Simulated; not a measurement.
# Si3PH3 at 2 levels of theory: results, times and hardware

Si3PH3 (SMILES [SiH]1=[Si]2[SiH]=[PH]12) has 7 atoms, and is taken here as neutral and with spin multiplicity 1. A run at the r²SCAN-D4/def2-SVP level (87 basis functions) needed 2.7 s, on 1 thread of an Arm Neoverse V2.

Neighbour distances: Si–P 2.34 to 2.49 Å, Si–Si 2.30 to 2.32 Å, P–H 1.39 Å, Si–H 1.51 to 1.52 Å. Single points, run with an electronic-structure code. Each run used 1 thread of an Arm Neoverse V2.
- r²SCAN-D4 (def2-SVP, 87 functions; no search from other starts): 2.7 s; energy −1211.06997 hartree, HOMO–LUMO gap 2.07 eV
- HF (STO-3G, 39 functions): 0.22 s; energy −1195.32029 hartree

No ratio is drawn from the two times, since the runs differ in settings.

The r²SCAN-D4/def2-SVP run was launched with `dft run input.yaml --threads 1 --pin off --max-ram 2610MiB --events-out events.jsonl --progress --plain --runs-dir runs`.

Times are wall-clock times, each measured once on a shared host, where other jobs can slow it. The program was a development build of December 2026, and later builds may differ in speed. Unless noted, its times include a search for a lower state from other starts. Results belong to these settings; their convergence is not shown here.
